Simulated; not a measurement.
# Timings for Si3Bi2Te3: PBE and r²SCAN

The system is a crystal of composition Si3Bi2Te3. A run at the r²SCAN level (16 atoms, 12×12×1 k mesh) needed 3.5 min, on 1 thread of an Intel Xeon at 2.5 GHz (Skylake/Cascade Lake). Every run below took under five minutes.

Cell: 16 atoms, space group P-3m1, edges of 4.100, 4.100 and 32.008 Å, angles of 90°, 90° and 120°, 29.12 Å³ per atom. Single points with forces and stress, computed with an electronic-structure code. Settings: no spin polarisation. Each one ran with 1 thread of an Intel Xeon at 2.5 GHz (Skylake/Cascade Lake).

| Method | Basis | k mesh | Gap (eV) | Pressure (GPa) | Largest force (eV/Å) | Wall time |
| --- | --- | --- | --- | --- | --- | --- |
| PBE | PAW, 420 eV | 6×6×1 | none | 0.0 | 0.076 | 39 s |
| r²SCAN | PAW, 500 eV | 12×12×1 | none | −0.8 | 0.260 | 3.5 min |

No cost ratio is given, since the runs differ in settings.

The r²SCAN run was launched with `dft run input.yaml --threads 1 --pin off --max-ram 2560MiB --backend cpu --events-out ev --progress --plain --runs-dir out`.

Times are wall-clock times, each measured once on a shared host, where other jobs can slow it. The program was a development build of December 2026, and later builds may differ in speed. Results belong to these settings; their convergence is not shown here.
